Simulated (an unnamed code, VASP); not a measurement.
MgTl2Se2: PBEsol and r²SCAN

The system is a crystal of composition MgTl2Se2. A relaxation of cell and atoms at the r²SCAN+rVV10 level (5 atoms, 8×8×8 k mesh) needed 87 s in the unnamed code, on 2 threads of an Arm Neoverse V2.

Starting cell: 5 atoms, space group I4/mmm, edges of 8.385 Å, angles of 151.6°, 151.6° and 40.5°, 26.54 Å³ per atom. Relaxation of cell and atoms, computed with the unnamed code. Settings: plane waves to 500 eV with PAW; an 8×8×8 k mesh; no spin polarisation. r²SCAN+rVV10 took 87 s on 2 threads of an Arm Neoverse V2. Result: relaxed volume 26.89 Å³/atom, no gap.

The cell is the same as at the start above. Single point with forces and stress, computed with VASP 6.6.1. Settings: plane waves to 600 eV with PAW (Mg, Se, Tl_d); a 6×6×6 k mesh; no spin polarisation; PBEsol. Result: no gap, pressure 0.0 GPa.

The r²SCAN+rVV10 run was launched with:
    dft run input.yaml --threads 2 --pin off --max-ram 2211MiB --backend cpu --events-out ev --progress --plain --runs-dir out

Times are wall-clock times, each measured once on a host shared with other jobs, which makes it rough. The times of the unnamed code are those of a development build of December 2026. Results belong to these settings; their convergence is not shown here.
